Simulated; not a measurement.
# What PBE and CCSD(T) cost for C4H12Sn

C4H12Sn has 17 atoms, and is taken here with a charge of +1 and with spin multiplicity 2. A run at the CCSD(T)/def2-SVP level (142 basis functions) needed 2.3 min, on 4 threads of an Intel Xeon at 2.7 GHz, building on an earlier run. Every run below took under five minutes.

Neighbour distances: Sn–C 2.18 Å, C–C 1.53 to 1.54 Å, Sn–H 1.73 Å, C–H 1.11 Å. Single points, run with an electronic-structure code. Settings: unrestricted; no search from other starts; core potential. Each one ran with 4 threads of an Intel Xeon at 2.7 GHz.

| Method | Basis | Energy (hartree) | Correlation energy (hartree) | Wall time | Notes |
| --- | --- | --- | --- | --- | --- |
| PBE-D4 | def2-TZVP (246 functions) | −373.40357 | – | 7.0 s | started from an earlier run |
| PBE0-D4 | def2-TZVP (246 functions) | −373.43948 | – | 14 s |  |
| CCSD(T) | def2-SVP (142 functions) | −372.11181 | −0.78468 | 2.3 min | 8 frozen orbitals; started from an earlier run |

No ratio to PBE-D4/def2-TZVP is drawn for PBE0-D4/def2-TZVP or CCSD(T)/def2-SVP, since the runs differ in settings.

The CCSD(T)/def2-SVP run was launched with `dft run in.yaml --threads 4 --pin off --events-out ev --progress --plain --max-ram 4787MiB`.

Times are wall-clock times, each measured once on a shared host, where other jobs can slow it. The times of the program are those of a development build of December 2026. Results belong to these settings; their convergence is not shown here.
